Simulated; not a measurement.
The cost of calculations on C6H9PSi

C6H9PSi (SMILES P[SiH2]c1ccccc1) has 17 atoms, and is taken here as neutral and with spin multiplicity 3, which need not be its ground state. A run at the PBE0/def2-SVPD level (240 basis functions) needed 39 s, on 4 threads of an Arm Neoverse V2.

Neighbour distances include: Si–P 2.28 Å, Si–C 1.88 Å, C–C 1.40 to 1.41 Å, P–H 1.43 Å. Single point, run with an electronic-structure code. Settings: def2-SVPD (240 functions); unrestricted. PBE0 took 39 s on 4 threads of an Arm Neoverse V2. Result: energy −863.87192 hartree.

Another geometry was used too. Neighbour distances include: Si–P 2.25 Å, Si–C 1.89 Å, C–C 1.38 to 1.39 Å, P–H 1.38 Å. Single point, run with an electronic-structure code. Settings: def2-SVP (165 functions); unrestricted; no search from other starts. r²SCAN-D4 took 6.9 s on 4 threads of an Arm Neoverse V2. Result: energy −864.19697 hartree.

The PBE0/def2-SVPD run was launched with:
    dft run input.yaml --threads 4 --pin off --max-ram 7830MiB --events-out events.jsonl --progress --plain --runs-dir runs

Times are wall-clock times, each measured once on a shared host, where other jobs can slow it. The times of the program are those of a development build of December 2026. Unless noted, its times include a search for a lower state from other starts. The results hold for the settings shown, and need not be converged.
